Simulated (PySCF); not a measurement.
C3H10Al at 9 levels of theory: results, times and hardware

C3H10Al has 14 atoms, and is taken here as neutral and with spin multiplicity 2. A run at the CCSD(T)/def2-SVP level (110 basis functions) took 4.9 min in PySCF, on 2 threads of an Intel Xeon 6975P-C (Granite Rapids).

Neighbour distances: Al–C 1.95 to 1.96 Å, C–H 1.09 to 1.32 Å. No bond of normal length joins C3H9Al and H, which come within 0.96 Å. The geometry comes from a search for a transition state. Single points, computed with PySCF 2.14.0. Settings: unrestricted; density fitting. Each one ran with 2 threads of an Intel Xeon 6975P-C (Granite Rapids).

Method     Basis                       Energy (hartree)  Correlation energy (hartree)  Dipole (D)  Wall time  Notes
PBE-D4     def2-TZVPP (275 functions)  −362.41963        –                             0.70        27 s
SVWN5      def2-TZVPP (275 functions)  −360.50456        –                             0.60        20 s
r²SCAN-D4  def2-TZVPP (275 functions)  −362.62957        –                             0.75        61 s
B3LYP-D4   def2-TZVPP (275 functions)  −362.78195        –                             0.79        27 s
PBE0-D4    def2-TZVPP (275 functions)  −362.46571        –                             0.75        5.3 min
ωB97M-V    def2-TZVPP (275 functions)  −362.61666        –                             0.80        2.3 min
B2PLYP     def2-TZVPP (275 functions)  −362.48530        –                             –           5.8 min    8 frozen orbitals
MP2        def2-TZVPP (275 functions)  −361.93038        −0.63142                      –           1.8 min    8 frozen orbitals
CCSD(T)    def2-SVP (110 functions)    −361.67348        −0.59271                      –           4.9 min    8 frozen orbitals

At the same numerical settings on the same kind of machine, ωB97M-V/def2-TZVPP took about 5.1 times as long as PBE-D4/def2-TZVPP, B2PLYP/def2-TZVPP about 13 times and MP2/def2-TZVPP about 4.0 times. No ratio to PBE-D4/def2-TZVPP is drawn for CCSD(T)/def2-SVP, since the runs differ in settings.

The CCSD(T)/def2-SVP run was launched with:
    python input.py

Each time is the wall time of a single run on a host shared with other jobs, which makes it rough. Results belong to these settings; their convergence is not shown here.
